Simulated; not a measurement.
# ScAg2In at 2 levels of theory: results, times and hardware

The system is a crystal of composition ScAg2In. A relaxation of cell and atoms at the r²SCAN level (4 atoms, 12×12×12 k mesh) finished in 91 s, on 1 thread of an Arm Neoverse V2.

Starting cell: 4 atoms, space group Fm-3m, edges of 4.771 Å, angles of 60°, 19.20 Å³ per atom. Relaxations of cell and atoms, run with an electronic-structure code. Settings: a 12×12×12 k mesh; no spin polarisation.
- PBE (plane waves to 420 eV with PAW): 50 s on 1 thread of an Arm Neoverse V1; relaxed volume 19.66 Å³/atom, no gap
- r²SCAN (plane waves to 500 eV with PAW): 91 s on 1 thread of an Arm Neoverse V2; relaxed volume 19.13 Å³/atom, no gap

No ratio is drawn from the two times, since the runs differ in hardware and settings.

The r²SCAN run was launched with `dft run input.yaml --threads 1 --pin off --max-ram 2560MiB --backend cpu --events-out ev --progress --plain --runs-dir out`.

Each time is the wall time of a single run on a shared host, where other jobs can slow it. The times of the program are those of a development build of December 2026. Results belong to these settings; their convergence is not shown here.
